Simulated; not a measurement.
# CHGa at 13 levels of theory: results, times and hardware

CHGa has 3 atoms, and is taken here with a charge of +1 and with spin multiplicity 2. A run at the CCSDT(Q)/cc-pVTZ level (87 basis functions) finished in 7.5 s, on one NVIDIA H100 GPU and 2 threads of an AMD EPYC 7R13 (Zen 3). Every run below took under a minute.

Neighbour distances: Ga–C 1.90 Å, Ga–H 1.57 Å. Single points, run with an electronic-structure code.

| Method | Basis | Energy (hartree) | Correlation energy (hartree) | Wall time | Hardware | Notes |
| --- | --- | --- | --- | --- | --- | --- |
| PBE | cc-pVTZ (87 functions) | −1962.72555 | – | 9.0 s | 1 thread, AMD EPYC 7R13 (Zen 3) | unrestricted |
| B97M-V | cc-pVTZ (87 functions) | −1962.70258 | – | 32 s | 1 thread, AMD EPYC 7R13 (Zen 3) | unrestricted |
| r²SCAN | cc-pVTZ (87 functions) | −1963.03960 | – | 23 s | 1 thread, AMD EPYC 7R13 (Zen 3) | unrestricted; also forces |
| HF | cc-pVTZ (87 functions) | −1961.29437 | – | 7.5 s | 1 thread, AMD EPYC 7R13 (Zen 3) | unrestricted |
| B3LYP | cc-pVTZ (87 functions) | −1963.12498 | – | 6.0 s | 1 thread, AMD EPYC 7R13 (Zen 3) | unrestricted |
| PBE0 | cc-pVTZ (87 functions) | −1962.77020 | – | 6.0 s | 1 thread, AMD EPYC 7R13 (Zen 3) | unrestricted; also forces |
| ωB97M-V | cc-pVTZ (87 functions) | −1962.94890 | – | 30 s | 1 thread, AMD EPYC 7R13 (Zen 3) | unrestricted; also forces |
| B2PLYP | cc-pVTZ (87 functions) | −1962.62427 | – | 8.0 s | 1 thread, AMD EPYC 7R13 (Zen 3) | 15 frozen orbitals; unrestricted |
| RPA@PBE | cc-pVTZ (87 functions) | −1961.55043 | −0.29400 | 12 s | 1 thread, AMD EPYC 7R13 (Zen 3) | 15 frozen orbitals; unrestricted |
| CCSD(T) | cc-pVTZ (87 functions) | −1961.45041 | −0.18028 | 29 s | 1 thread, AMD EPYC 7R13 (Zen 3) | 15 frozen orbitals; restricted open-shell; also forces |
| CCSD(T) | def2-QZVPP (176 functions) | −1961.46289 | −0.18804 | 20 s | 1 × NVIDIA H100 + 2 threads, AMD EPYC 7R13 (Zen 3) | 15 frozen orbitals; restricted open-shell |
| CCSDT(Q) | cc-pVTZ (87 functions) | −1961.45212 | −0.18199 | 7.5 s | 1 × NVIDIA H100 + 2 threads, AMD EPYC 7R13 (Zen 3) | 15 frozen orbitals; restricted open-shell |
| CCSDTQ | cc-pVDZ (46 functions) | −1961.34777 | −0.15572 | 26 s | 1 × NVIDIA H100 + 2 threads, AMD EPYC 7R13 (Zen 3) | 15 frozen orbitals; restricted open-shell |
| full CI | cc-pVDZ (46 functions) | −1961.34777 | – | 24 s | 1 × NVIDIA H100 + 2 threads, AMD EPYC 7R13 (Zen 3) | 15 frozen orbitals; restricted open-shell |

No ratio to PBE/cc-pVTZ is drawn for the higher levels, because of different hardware or settings or searches for a lower state. ⟨S²⟩ of the unrestricted determinant reaches 1.54, against 0.75 for a pure spin state. CCSDT(Q)/cc-pVTZ lies 1.71 millihartree below CCSD(T)/cc-pVTZ. A busy host probably lengthened the run of full CI/cc-pVDZ.

The CCSDT(Q)/cc-pVTZ run was launched with `dft run in.yaml --threads 2 --pin off --events-out ev --progress --plain --max-ram 16896MiB --backend cuda --devices 0, --max-vram 18GiB`.

Each time is the wall time of a single run on a host shared with other jobs, which makes it rough. Other jobs may have used the GPU too. The times of the program are those of a development build of December 2026. Unless noted, its times include a search for a lower state from other starts. Results belong to these settings; their convergence is not shown here.
